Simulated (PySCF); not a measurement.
The cost of calculations on C5H10O2

C5H10O2 (SMILES CC(=O)CCCO) has 17 atoms, and is taken here as neutral and with spin multiplicity 1. An NMR calculation at the PBE0/pcSseg-1 level (169 basis functions) took 21 s in PySCF, on 1 thread of an Arm Neoverse V1. Every run below took under a minute.

Neighbour distances: C–O 1.21 to 1.41 Å, C–C 1.50 to 1.53 Å, O–H 0.96 Å, C–H 1.09 to 1.10 Å. NMR calculations, run with PySCF 2.14.0 (with in-house routines). Settings: pcSseg-1 (169 functions); density fitting.

Method  Mean C shielding (ppm)  Mean H shielding (ppm)  HOMO–LUMO gap (eV)  Wall time  Hardware                   Notes
PBE0    107.1                   29.43                   6.92                21 s       1 thread, Arm Neoverse V1  also field gradients
ωB97X   108.8                   29.42                   11.82               25 s       1 thread, Arm Neoverse V2  continuum solvent, dichloromethane

No ratio is drawn from the two times, since the runs differ in hardware and settings.

Each time is the wall time of a single run on a host shared with other jobs, which makes it rough. The results hold for the settings shown, and need not be converged.
